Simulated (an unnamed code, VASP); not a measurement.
# The cost of calculations on SrZrBr6

The system is a crystal of composition SrZrBr6. A relaxation of cell and atoms at the r²SCAN+rVV10 level (8 atoms, 4×4×4 k mesh) finished in 77 min in VASP, with 1 MPI rank on an Intel Xeon.

Starting cell: 8 atoms, space group Fm-3m, edges of 7.918 Å, angles of 60°, 43.88 Å³ per atom. Relaxation of cell and atoms, run with VASP 6.6.1. Settings: plane waves to 550 eV with PAW (Br, Sr_sv, Zr_sv); a 4×4×4 k mesh; no spin polarisation. r²SCAN+rVV10 took 77 min with 1 MPI rank on an Intel Xeon. Result: relaxed volume 44.63 Å³/atom, gap 2.90 eV.

The time of r²SCAN+rVV10 includes a first relaxation with PBE, which took 8.8 min.

Starting cell: 8 atoms, space group P1, edges of 7.954, 7.924 and 7.908 Å, angles of 59.5°, 60.7° and 60.1°, 44.13 Å³ per atom. Relaxation of cell and atoms, run with the unnamed code. Settings: plane waves to 420 eV with PAW; a 4×4×4 k mesh; no spin polarisation. PBEsol result: relaxed volume 32.85 Å³/atom, gap 2.71 eV.

Each step of the r²SCAN+rVV10 run was launched with `mpirun -np 1 vasp_std > vasp.out`.

Each time is the wall time of a single run on a host shared with other jobs, which makes it rough. Gaps are read on the k mesh, which can miss the band edges. Results belong to these settings; their convergence is not shown here.
